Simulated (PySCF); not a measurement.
# What PBE and CAM-B3LYP cost for C3H9DyO3

C3H9DyO3 has 16 atoms, and is taken here as neutral and with spin multiplicity 1. A run at the CAM-B3LYP level (162 basis functions) took 14 s in PySCF, on 4 threads of an Arm Neoverse V1, building on an earlier run. Every run below took under a minute.

Neighbour distances: Dy–O 2.07 Å, C–O 1.39 Å, C–H 1.11 Å. Single points with forces, run with PySCF 2.14.0. Settings: Dy lcecp-1-SVP with ECP55, O def2-SVP, C def2-SVP, H def2-SVP (162 functions); density fitting; 9 f electrons in the core, outside the multiplicity; started from an earlier run. Each run used 4 threads of an Arm Neoverse V1.
- BLYP: 9.7 s; energy −382.23777 hartree, HOMO–LUMO gap 3.06 eV, dipole 0.07 D
- PBE: 9.7 s; energy −381.97992 hartree, HOMO–LUMO gap 3.20 eV, dipole 0.07 D
- CAM-B3LYP: 14 s; energy −382.20263 hartree, HOMO–LUMO gap 7.57 eV, dipole 0.07 D
- ωB97X: 14 s; energy −382.29126 hartree, HOMO–LUMO gap 9.70 eV, dipole 0.07 D

No ratio to PBE is drawn for CAM-B3LYP or ωB97X, because of a start from an earlier run.

The CAM-B3LYP run was launched with `OMP_NUM_THREADS=4 python run.py`.

Each time is the wall time of a single run on a shared host, where other jobs can slow it. Results belong to these settings; their convergence is not shown here.
